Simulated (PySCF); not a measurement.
# What KT2 and PBE0 cost for C5H14OSi2

C5H14OSi2 (SMILES C=CC[Si](C)(C)O[SiH3]) has 22 atoms, and is taken here as neutral and with spin multiplicity 1. An NMR calculation at the PBE0/pcSseg-1 level (220 basis functions) finished in 80 s in PySCF, on 1 thread of an Arm Neoverse N1. Every run below took under five minutes.

Neighbour distances include: Si–O 1.65 to 1.67 Å, Si–C 1.87 to 1.89 Å, C–C 1.34 to 1.49 Å, Si–H 1.49 Å. NMR calculations, computed with PySCF 2.14.0 (with in-house routines). Settings: pcSseg-1 (220 functions); density fitting. Hardware for each run: 1 thread of an Arm Neoverse N1.

| Method | Mean C shielding (ppm) | Mean H shielding (ppm) | HOMO–LUMO gap (eV) | Wall time | Notes |
| --- | --- | --- | --- | --- | --- |
| KT2 | 127.8 | 28.61 | 5.15 | 1.7 min |  |
| PBE0 | 125.6 | 28.66 | 7.25 | 80 s | continuum solvent, tetrahydrofuran |

No cost ratio is given, since the runs differ in settings.

Each time is the wall time of a single run on a host shared with other jobs, which makes it rough. The results hold for the settings shown, and need not be converged.
